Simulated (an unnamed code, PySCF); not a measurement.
# What r²SCAN and CCSD(T) cost for C5H6O2

C5H6O2 (SMILES C=CC=C(O)C=O) has 13 atoms, and is taken here as neutral and with spin multiplicity 1. A run at the CCSD(T)/def2-SVP level (128 basis functions) took 59 s in the unnamed code, on 2 threads of an Intel Xeon at 2.5 GHz (Skylake/Cascade Lake).

Neighbour distances: C–O 1.21 to 1.34 Å, C–C 1.34 to 1.47 Å, O–H 0.98 Å, C–H 1.09 to 1.11 Å. Single points, computed with the unnamed code. Hardware for each run: 2 threads of an Intel Xeon at 2.5 GHz (Skylake/Cascade Lake).
- MP2 (def2-TZVPP, 301 functions; 7 frozen orbitals): 27 s; energy −343.90850 hartree, correlation energy −1.26110 hartree
- CCSD(T) (def2-SVP, 128 functions; 7 frozen orbitals): 59 s; energy −343.35403 hartree, correlation energy −1.10651 hartree

No ratio is drawn from the two times, since the runs differ in settings.

Another geometry was used too. Neighbour distances: C–O 1.20 to 1.35 Å, C–C 1.34 to 1.48 Å, O–H 0.96 Å, C–H 1.09 to 1.13 Å. TDDFT calculation with polarisability, run with PySCF 2.14.0 (with in-house routines). Settings: def2-SVPD (194 functions); density fitting; PBE0 (6 singlets). Result: lowest singlet excitation 3.68 eV, HOMO–LUMO gap 4.25 eV.

Another geometry was used too. Neighbour distances: C–O 1.21 to 1.37 Å, C–C 1.33 to 1.46 Å, O–H 0.97 Å, C–H 1.08 to 1.12 Å. Single point, run with the unnamed code. Settings: def2-SVP (128 functions); no search from other starts. r²SCAN-D4 took 6.0 s on 2 threads of an Intel Xeon at 2.5 GHz (Skylake/Cascade Lake). Result: energy −344.08829 hartree, HOMO–LUMO gap 2.61 eV.

The CCSD(T)/def2-SVP run was launched with `dft run input.yaml --threads 2 --pin off --max-ram 5220MiB --events-out events.jsonl --progress --plain --runs-dir runs`.

Each time is the wall time of a single run on a host shared with other jobs, which makes it rough. The unnamed code was a development build of December 2026, and later builds may differ in speed. Unless noted, its times include a search for a lower state from other starts. The results hold for the settings shown, and need not be converged.
